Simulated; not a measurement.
# Timings for Ti2WAl: PBE and r²SCAN

The system is a crystal of composition Ti2WAl. A relaxation of cell and atoms at the r²SCAN level (4 atoms, 12×12×12 k mesh) needed 18 s, on 1 thread of an AMD EPYC 9R45 (Zen 5). Every run below took under a minute.

Starting cell: 4 atoms, space group Fm-3m, edges of 4.483 Å, angles of 60°, 15.93 Å³ per atom. Relaxations of cell and atoms, computed with an electronic-structure code. Settings: a 12×12×12 k mesh; no spin polarisation.

| Method | Basis | Relaxed volume (Å³/atom) | Gap (eV) | Wall time | Hardware |
| --- | --- | --- | --- | --- | --- |
| PBE | PAW, 420 eV | 16.08 | none | 44 s | 1 thread, Intel Xeon Platinum 8375C (Ice Lake) |
| r²SCAN | PAW, 500 eV | 15.91 | none | 18 s | 1 thread, AMD EPYC 9R45 (Zen 5) |

No cost ratio is given, since the runs differ in hardware and settings.

The r²SCAN run was launched with `dft run input.yaml --threads 1 --pin off --max-ram 2560MiB --backend cpu --events-out ev --progress --plain --runs-dir out`.

Each time is the wall time of a single run on a shared host, where other jobs can slow it. The program was a development build of December 2026, and later builds may differ in speed. Results belong to these settings; their convergence is not shown here.
